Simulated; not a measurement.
# The cost of calculations on ScN3H6

ScN3H6 has 10 atoms, and is taken here as neutral and with spin multiplicity 3, which need not be its ground state. A run at the CCSD(T)/def2-SVP level (103 basis functions) needed 37 s, on 2 threads of an Intel Xeon 6975P-C (Granite Rapids). Every run below took under a minute.

Neighbour distances: Sc–N 1.99 Å, N–H 1.03 Å. Single points, run with an electronic-structure code. Settings: def2-TZVP (174 functions); unrestricted; no search from other starts. Each one ran with 4 threads of an Arm Neoverse V2.
- PBE-D4 (started from an earlier run): 2.9 s; energy −928.21591 hartree
- r²SCAN-D4 (started from an earlier run): 7.0 s; energy −928.50084 hartree
- PBE0-D4: 4.4 s; energy −928.22979 hartree

No ratio to PBE-D4 is drawn for r²SCAN-D4 or PBE0-D4, because of different settings or a start from an earlier run.

Another geometry was used too. Neighbour distances: Sc–N 2.06 Å, N–H 1.02 Å. Single points, computed with an electronic-structure code. Settings: unrestricted. Hardware for each run: 2 threads of an Intel Xeon 6975P-C (Granite Rapids).
- MP2 (def2-TZVPP, 241 functions; 8 frozen orbitals): 33 s; energy −927.59443 hartree, correlation energy −0.91246 hartree
- CCSD(T) (def2-SVP, 103 functions; 8 frozen orbitals): 37 s; energy −927.15290 hartree, correlation energy −0.78481 hartree

No cost ratio is given, since the runs differ in settings. The T1 diagnostic reaches 0.070, so coupled cluster is less dependable here than usual.

The CCSD(T)/def2-SVP run was launched with `dft run input.yaml --threads 2 --pin off --max-ram 5220MiB --events-out events.jsonl --progress --plain --runs-dir runs`.

Each time is the wall time of a single run on a shared host, where other jobs can slow it. The program was a development build of December 2026, and later builds may differ in speed. Unless noted, its times include a search for a lower state from other starts. Results belong to these settings; their convergence is not shown here.
